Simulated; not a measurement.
# What PBE and HSE06 cost for CuSn31O63

The system is a supercell of composition CuSn31O63 with a charge of +1 per cell. A run at the HSE06 level (95 atoms, 1×1×1 k mesh) needed 94 s, on one NVIDIA H100 GPU and 4 threads of an AMD EPYC 7R13 (Zen 3), building on an earlier run.

Cell: 95 atoms, edges of 11.626, 11.626 and 13.654 Å, angles of 54°, 54° and 71.9°, 12.71 Å³ per atom. Single points with forces, computed with an electronic-structure code. Settings: a 1×1×1 k mesh; spin-polarised; total moment held. Each run used one NVIDIA H100 GPU and 4 threads of an AMD EPYC 7R13 (Zen 3).

| Method | Basis | Gap (eV) | Largest force (eV/Å) | Net moment (μB) | Wall time | Notes |
| --- | --- | --- | --- | --- | --- | --- |
| PBE | PAW (an earlier set), 420 eV | 0.37 | 0.015 | 2.00 | 11 s | started from an earlier run |
| r²SCAN | PAW (an earlier set), 500 eV | 0.76 | 0.246 | 2.00 | 12 s |  |
| HSE06 | PAW (an earlier set), 420 eV | 1.91 | 0.480 | 2.00 | 94 s | started from an earlier run; also populations, field gradients and analysis of states |

No ratio to PBE is drawn for r²SCAN or HSE06, since the runs differ in settings. The gap is 1.54 eV wider with HSE06 than with PBE.

Each time is the wall time of a single run on a host shared with other jobs, which makes it rough. Other jobs may have used the GPU too. The program was a development build of December 2026, and later builds may differ in speed. With spin, its times can include a search for a lower state. Gaps lie between the cell's highest filled and lowest empty level on the k mesh. The results hold for the settings shown, and need not be converged.
